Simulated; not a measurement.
# Zr2Si2: results and run times by method

Zr2Si2 has 4 atoms, and is taken here with a charge of +1 and with spin multiplicity 2. A run at the PBE-QIDH/def2-TZVP level (154 basis functions) took 27 s, on 2 threads of an Arm Neoverse V1, building on an earlier run.

Neighbour distances: Zr–Zr 2.82 Å, Zr–Si 2.52 Å, Si–Si 2.67 Å. Single points, computed with an electronic-structure code. Settings: def2-TZVP (154 functions); unrestricted; no search from other starts; core potential; started from an earlier run. Each one ran with 2 threads of an Arm Neoverse V1.

| Method | Energy (hartree) | Wall time | Notes |
| --- | --- | --- | --- |
| LDA | −670.27451 | 5.5 s |  |
| PBE-D4 | −672.53050 | 20 s |  |
| B97M-V | −672.63770 | 95 s |  |
| r²SCAN-D4 | −672.75775 | 22 s |  |
| BHLYP-D4 | −672.54635 | 34 s |  |
| PBE0-D4 | −672.50057 | 28 s |  |
| r²SCAN0-D4 | −672.65844 | 55 s |  |
| PBE-QIDH | −672.15342 | 27 s | 10 frozen orbitals |

No ratio to PBE-D4 is drawn for the higher levels, because of a start from an earlier run. ⟨S²⟩ of the unrestricted determinant reaches 2.26, against 0.75 for a pure spin state.

The PBE-QIDH run was launched with `dft run in.yaml --threads 2 --pin off --events-out ev --progress --plain --max-ram 4352MiB`.

Times are wall-clock times, each measured once on a host shared with other jobs, which makes it rough. The program was a development build of December 2026, and later builds may differ in speed. The results hold for the settings shown, and need not be converged.
